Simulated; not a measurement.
# SnGeNH6Cl at 2 levels of theory: results, times and hardware

SnGeNH6Cl has 10 atoms, and is taken here as neutral and with spin multiplicity 1. A run at the r²SCAN-D4/def2-SVP level (120 basis functions) took 1.6 s, on 2 threads of an Intel Xeon 6975P-C (Granite Rapids). Every run below took under ten seconds.

Neighbour distances include: Sn–Cl 2.60 Å, Sn–N 2.19 Å, Ge–Cl 2.18 Å, Sn–H 1.82 Å. Single points, computed with an electronic-structure code. Hardware for each run: 2 threads of an Intel Xeon 6975P-C (Granite Rapids).

| Method | Basis | Energy (hartree) | HOMO–LUMO gap (eV) | Wall time | Notes |
| --- | --- | --- | --- | --- | --- |
| r²SCAN-D4 | def2-SVP (120 functions) | −2809.44389 | 3.75 | 1.6 s | no search from other starts; core potential |
| HF | STO-3G (65 functions) | −8526.89196 | – | 0.54 s |  |

No ratio is drawn from the two times, since the runs differ in settings.

The r²SCAN-D4/def2-SVP run was launched with `dft run input.yaml --threads 2 --pin off --max-ram 4350MiB --events-out events.jsonl --progress --plain --runs-dir runs`.

Each time is the wall time of a single run on a shared host, where other jobs can slow it. The program was a development build of December 2026, and later builds may differ in speed. Unless noted, its times include a search for a lower state from other starts. The results hold for the settings shown, and need not be converged.
